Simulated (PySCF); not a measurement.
# How long does PBE0 take for C4H10AlNS?

C4H10AlNS (SMILES [CH3][AlH2-][S+](C)CC#N) has 17 atoms, and is taken here as neutral and with spin multiplicity 1. An NMR calculation at the PBE0/pcSseg-1 level (183 basis functions) needed 58 s in PySCF, on 1 thread of an Arm Neoverse N1. Every run below took under five minutes.

Neighbour distances include: Al–S 2.50 Å, C–S 1.81 to 1.83 Å, Al–C 1.99 Å, C–N 1.14 Å. NMR calculations, run with PySCF 2.14.0 (with in-house routines). Settings: density fitting. Each one ran with 1 thread of an Arm Neoverse N1.

| Method | Basis | Mean C shielding (ppm) | Mean H shielding (ppm) | HOMO–LUMO gap (eV) | Wall time | Notes |
| --- | --- | --- | --- | --- | --- | --- |
| KT2 | ANO-RCC-VDZP (156 functions) | 151.0 | 29.34 | 4.78 | 2.7 min |  |
| PW91 | pcSseg-1 (183 functions) | 138.9 | 29.26 | 4.88 | 42 s | continuum solvent, dichloromethane; also field gradients and a triplet excitation |
| PBE0 | pcSseg-1 (183 functions) | 145.2 | 29.45 | 7.03 | 58 s | also field gradients and fields on a grid |

No ratio to KT2/ANO-RCC-VDZP is drawn for PBE0/pcSseg-1, since the runs differ in settings.

Times are wall-clock times, each measured once on a shared host, where other jobs can slow it. Results belong to these settings; their convergence is not shown here.
